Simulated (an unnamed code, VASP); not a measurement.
# Ca5Ge8F8: results and run times by method

The system is an interface cell of composition Ca5Ge8F8. A run at the HSE06 level (21 atoms, 6×6×1 k mesh) needed 20 s in the unnamed code, on one NVIDIA H100 GPU and 2 threads of an AMD EPYC 7R13 (Zen 3).

Cell: 21 atoms, edges of 4.074, 4.074 and 28.147 Å, angles of 90°, 90° and 120°. Single points, run with the unnamed code. Settings: no spin polarisation. Each run used one NVIDIA H100 GPU and 2 threads of an AMD EPYC 7R13 (Zen 3).
- r²SCAN (plane waves to 500 eV with PAW (an earlier set); 9×9×1 mesh; also forces): 3.3 s; gap 0.34 eV, largest force 0.175 eV/Å
- HSE06 (plane waves to 420 eV with PAW (an earlier set); 6×6×1 mesh): 20 s; gap 0.50 eV

No ratio is drawn from the two times, since the runs differ in settings.

The cell is the same as above. Single point with forces and stress, run with VASP 6.6.1. Settings: plane waves to 520 eV with PAW (Ca_sv, F, Ge_d); a 9×9×1 k mesh; no spin polarisation. PBE result: gap 0.14 eV, largest force 0.023 eV/Å.

Times are wall-clock times, each measured once on a host shared with other jobs, which makes it rough. Other jobs may have used the GPU too. The times of the unnamed code are those of a development build of December 2026. Gaps lie between the cell's highest filled and lowest empty level on the k mesh. Results belong to these settings; their convergence is not shown here.
